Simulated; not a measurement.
# Timings for C2H4AlSi: HF and r²SCAN

C2H4AlSi (SMILES [AlH][C]#C[SiH3]) has 8 atoms, and is taken here as neutral and with spin multiplicity 2. A run at the r²SCAN-D4/def2-SVP level (84 basis functions) took 3.9 s, on 2 threads of an Intel Xeon at 2.5 GHz (Skylake/Cascade Lake). Every run below took under ten seconds.

Neighbour distances include: Si–C 1.85 Å, Al–C 1.97 Å, C–C 1.22 Å, Si–H 1.47 Å. Single points, computed with an electronic-structure code. Settings: unrestricted. Hardware for each run: 2 threads of an Intel Xeon at 2.5 GHz (Skylake/Cascade Lake).

| Method | Basis | Energy (hartree) | Wall time | Notes |
| --- | --- | --- | --- | --- |
| r²SCAN-D4 | def2-SVP (84 functions) | −610.10324 | 3.9 s | no search from other starts |
| HF | STO-3G (32 functions) | −601.63591 | 1.1 s |  |

No ratio is drawn from the two times, since the runs differ in settings. ⟨S²⟩ of the unrestricted determinant reaches 0.97, against 0.75 for a pure spin state.

The r²SCAN-D4/def2-SVP run was launched with `dft run input.yaml --threads 2 --pin off --max-ram 4350MiB --events-out events.jsonl --progress --plain --runs-dir runs`.

Each time is the wall time of a single run on a shared host, where other jobs can slow it. The times of the program are those of a development build of December 2026. Unless noted, its times include a search for a lower state from other starts. Results belong to these settings; their convergence is not shown here.
